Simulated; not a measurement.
# MgTi2Tl2P2S10 at 2 levels of theory: results, times and hardware

The system is a periodic cell of composition MgTi2Tl2P2S10. A run at the r²SCAN level (17 atoms, 5×5×4 k mesh) needed 26 min, on 2 threads of an Intel Xeon at 2.5 GHz (Skylake/Cascade Lake).

Cell: 17 atoms, space group P1, edges of 6.621, 7.067 and 10.145 Å, angles of 109.9°, 103.5° and 90.1°, 25.43 Å³ per atom. Single points with forces, stress, populations and field gradients, computed with an electronic-structure code. Settings: a 5×5×4 k mesh; spin-polarised. Each run used 2 threads of an Intel Xeon at 2.5 GHz (Skylake/Cascade Lake).

| Method | Basis | Gap (eV) | Pressure (GPa) | Largest force (eV/Å) | Net moment (μB) | Wall time |
| --- | --- | --- | --- | --- | --- | --- |
| PBE | PAW, 420 eV | none | 0.2 | 0.129 | 1.96 | 14 min |
| r²SCAN | PAW, 500 eV | 0.23 | −1.0 | 0.239 | 2.00 | 26 min |

No cost ratio is given, since the runs differ in settings.

The r²SCAN run was launched with `dft run input.yaml --threads 2 --pin off --max-ram 5120MiB --backend cpu --events-out ev --progress --plain --runs-dir out`.

Times are wall-clock times, each measured once on a shared host, where other jobs can slow it. The times of the program are those of a development build of December 2026. With spin, its times can include a search for a lower state. Gaps are read on the k mesh, which can miss the band edges. Results belong to these settings; their convergence is not shown here.
